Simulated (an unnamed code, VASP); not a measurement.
# KH: results and run times by method

The system is a crystal of composition KH. A run at the G₀W₀@PBE level (2 atoms, 6×6×6 k mesh) took 38 s in the unnamed code, on one NVIDIA H100 GPU and 2 threads of an AMD EPYC 7R13 (Zen 3).

Cell: 2 atoms, space group F-43m, edges of 4.390 Å, angles of 60°, 29.91 Å³ per atom. Single points, run with the unnamed code. Settings: no spin polarisation.

| Method | Basis | k mesh | Gap (eV) | Pressure (GPa) | Correlation energy (eV/atom) | Wall time | Hardware | Notes |
| --- | --- | --- | --- | --- | --- | --- | --- | --- |
| PBE | PAW, 420 eV | 6×6×6 | 3.65 | 0.0 | – | 0.55 s | 2 threads, Arm Neoverse V1 | also forces and stress |
| r²SCAN | PAW, 500 eV | 6×6×6 | 3.95 | 0.0 | – | 1.9 s | 2 threads, Arm Neoverse V1 | also forces and stress |
| HF | PAW, 420 eV | 6×6×6 | 10.54 | 1.1 | – | 30 s | 2 threads, Arm Neoverse V2 | also forces, stress and bands on a path |
| HSE06 | PAW, 420 eV | 6×6×6 | 4.60 | −0.1 | – | 26 s | 2 threads, Arm Neoverse V2 | also forces, stress and bands on a path |
| PBE0 | PAW, 420 eV | 6×6×6 | 5.33 | −0.1 | – | 26 s | 2 threads, Arm Neoverse V2 | also forces, stress and bands on a path |
| RPA@PBE | norm-conserving potentials, 980 eV | 4×4×4 | – | – | −7.846 | 80 s | 1 × NVIDIA H100 + 2 threads, AMD EPYC 7R13 (Zen 3) | response to 275 eV, extrapolated |
| G₀W₀@LDA | PAW, 420 eV | 4×4×4 | 5.62 | – | – | 37 s | 2 threads, Intel Xeon Platinum 8375C (Ice Lake) | 225 empty bands; screening to 140 eV; contour deformation |
| G₀W₀@PBE | PAW, 420 eV | 6×6×6 | 5.99 | – | – | 38 s | 1 × NVIDIA H100 + 2 threads, AMD EPYC 7R13 (Zen 3) | 328 empty bands; screening to 180 eV; plasmon pole |
| G₀W₀@PBE0 | PAW, 420 eV | 6×6×6 | 6.88 | – | – | 64 s | 1 × NVIDIA H100 + 2 threads, AMD EPYC 7R13 (Zen 3) | 328 empty bands; screening to 180 eV; contour deformation |

With matching settings and hardware, PBE0 took about 0.86 times as long as HF. A ratio under one can come from fewer iterations or a quieter host. No ratio to HF is drawn for some of the others, since the runs differ in hardware and settings. The gap is 0.95 eV wider with HSE06 than with PBE. The 5.62 eV of G₀W₀@LDA is a quasiparticle gap; its starting point has 3.29 eV.

The starting cell is the same as above. Relaxations of cell and atoms, run with the unnamed code. Settings: plane waves to 420 eV with PAW; no spin polarisation. Each one ran with 2 threads of an Arm Neoverse V2.

| Method | k mesh | Relaxed volume (Å³/atom) | Gap (eV) | Wall time |
| --- | --- | --- | --- | --- |
| LDA | 6×6×6 | 26.95 | 3.39 | 1.5 s |
| HSE06 | 4×4×4 | 29.83 | 4.60 | 12 s |

No ratio is drawn from the two times, since the runs differ in settings.

The cell is the same as at the start above. Single points, computed with VASP 6.6.1. Settings: no spin polarisation.

| Method | Basis | k mesh | Gap (eV) | Pressure (GPa) | Hardware |
| --- | --- | --- | --- | --- | --- |
| PBE | PAW (H, K_sv), 500 eV | 4×4×4 | 3.64 | 0.0 | 1 MPI rank, Intel Xeon Platinum 8375C (Ice Lake) |
| r²SCAN | PAW (H, K_sv), 550 eV | 6×6×6 | 3.95 | −0.1 | 1 MPI rank, Intel Xeon Platinum 8375C (Ice Lake) |
| HSE06 | PAW (H, K_sv), 520 eV | 4×4×4 | 4.60 | −0.1 | 1 MPI rank, Intel Xeon 6975P-C (Granite Rapids) |

Starting cell: 2 atoms, space group F-43m, edges of 4.332 Å, angles of 60°, 28.74 Å³ per atom. Relaxation of cell and atoms, computed with the unnamed code. Settings: plane waves to 500 eV with PAW; a 6×6×6 k mesh; no spin polarisation. r²SCAN+rVV10 took 19 s on 2 threads of an Intel Xeon at 2.7 GHz. Result: relaxed volume 29.26 Å³/atom, gap 3.87 eV.

The r²SCAN+rVV10 run was launched with `dft run input.yaml --threads 2 --pin off --max-ram 2211MiB --backend cpu --events-out ev --progress --plain --runs-dir out`.

Times are wall-clock times, each measured once on a host shared with other jobs, which makes it rough. Other jobs may have used the GPU too. The unnamed code was a development build of December 2026, and later builds may differ in speed. Gaps are read on the k mesh, which can miss the band edges. The results hold for the settings shown, and need not be converged.
